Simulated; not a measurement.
# Timings for LaI3: PBE, CCSD(T) and more

LaI3 has 4 atoms, and is taken here with a charge of +1 and with spin multiplicity 2. A run at the CCSD(T)/def2-SVP level (110 basis functions) took 2.2 min, on 4 threads of an Arm Neoverse V1, building on an earlier run. Every run below took under five minutes.

Neighbour distances: La–I 2.97 Å. Single points, computed with an electronic-structure code. Settings: unrestricted; no search from other starts; core potential. Hardware for each run: 4 threads of an Arm Neoverse V1.

| Method | Basis | Energy (hartree) | Correlation energy (hartree) | Wall time | Notes |
| --- | --- | --- | --- | --- | --- |
| PBE-D4 | def2-TZVP (190 functions) | −924.62092 | – | 6.5 s | started from an earlier run |
| r²SCAN-D4 | def2-TZVP (190 functions) | −924.99694 | – | 16 s | started from an earlier run |
| PBE0-D4 | def2-TZVP (190 functions) | −924.66516 | – | 14 s |  |
| CCSD(T) | def2-SVP (110 functions) | −921.58055 | −0.52923 | 2.2 min | 12 frozen orbitals; started from an earlier run |

No ratio to PBE-D4/def2-TZVP is drawn for r²SCAN-D4/def2-TZVP, PBE0-D4/def2-TZVP or CCSD(T)/def2-SVP, because of different settings or a start from an earlier run.

The CCSD(T)/def2-SVP run was launched with `dft run in.yaml --threads 4 --pin off --events-out ev --progress --plain --max-ram 4787MiB`.

Each time is the wall time of a single run on a host shared with other jobs, which makes it rough. The program was a development build of December 2026, and later builds may differ in speed. Results belong to these settings; their convergence is not shown here.
